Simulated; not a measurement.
# How long does HSE06 take for CsS?

The system is a crystal of composition CsS. A run at the HSE06 level (4 atoms, 4×4×4 k mesh) took 74 s, on one NVIDIA H100 GPU and 1 thread of an AMD EPYC 7R13 (Zen 3).

Starting cell: 4 atoms, space group Immm, edges of 6.371 Å, angles of 131.4°, 109.9° and 89.9°, 43.25 Å³ per atom. Relaxations of cell and atoms, run with an electronic-structure code. Settings: a 6×6×6 k mesh; no spin polarisation.

| Method | Basis | Relaxed volume (Å³/atom) | Gap (eV) | Wall time | Hardware |
| --- | --- | --- | --- | --- | --- |
| PBE | PAW, 420 eV | 44.07 | 1.75 | 85 s | 1 thread, Intel Xeon at 2.5 GHz (Skylake/Cascade Lake) |
| r²SCAN | PAW, 500 eV | 43.09 | 2.06 | 95 s | 1 thread, Arm Neoverse V2 |

No ratio is drawn from the two times, since the runs differ in hardware and settings.

Another cell: 4 atoms, space group Immm, edges of 6.362 Å, angles of 131.7°, 108.9° and 90.6°, 43.06 Å³ per atom. Single point with forces, stress and bands on a path, computed with an electronic-structure code. Settings: plane waves to 420 eV with PAW; a 4×4×4 k mesh; no spin polarisation. HSE06 took 74 s on one NVIDIA H100 GPU and 1 thread of an AMD EPYC 7R13 (Zen 3). Result: gap 2.73 eV, pressure 0.0 GPa, largest force 0.108 eV/Å.

The r²SCAN run was launched with `dft run input.yaml --threads 1 --pin off --max-ram 2560MiB --backend cpu --events-out ev --progress --plain --runs-dir out`.

Times are wall-clock times, each measured once on a host shared with other jobs, which makes it rough. Other jobs may have used the GPU too. The program was a development build of December 2026, and later builds may differ in speed. Gaps are read on the k mesh, which can miss the band edges. Results belong to these settings; their convergence is not shown here.
